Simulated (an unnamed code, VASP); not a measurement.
# How long does r²SCAN take for CaZrN2?

The system is a crystal of composition CaZrN2. A relaxation of cell and atoms at the r²SCAN+rVV10 level (8 atoms, 12×12×4 k mesh) took 1.7 min in the unnamed code, on 2 threads of an AMD EPYC 7R13 (Zen 3).

Starting cell: 8 atoms, space group P-3m1, edges of 3.826, 3.826 and 9.666 Å, angles of 90°, 90° and 120°, 15.32 Å³ per atom. Relaxation of cell and atoms, run with the unnamed code. Further output: fields on a grid. Settings: plane waves to 500 eV with PAW; a 12×12×4 k mesh; no spin polarisation. r²SCAN+rVV10 took 1.7 min on 2 threads of an AMD EPYC 7R13 (Zen 3). Result: relaxed volume 15.52 Å³/atom, gap 1.21 eV.

The cell is the same as at the start above. Single point with forces, stress and fields on a grid, run with VASP 6.6.1. Settings: plane waves to 600 eV with PAW (Ca_sv, N, Zr_sv); a 6×6×2 k mesh; no spin polarisation; PBEsol. Result: gap 0.84 eV, pressure 0.4 GPa, largest force 0.037 eV/Å.

The r²SCAN+rVV10 run was launched with `dft run input.yaml --threads 2 --pin off --max-ram 20275MiB --backend cpu --events-out ev --progress --plain --runs-dir out`.

Each time is the wall time of a single run on a host shared with other jobs, which makes it rough. The times of the unnamed code are those of a development build of December 2026. Gaps are read on the k mesh, which can miss the band edges. The results hold for the settings shown, and need not be converged.
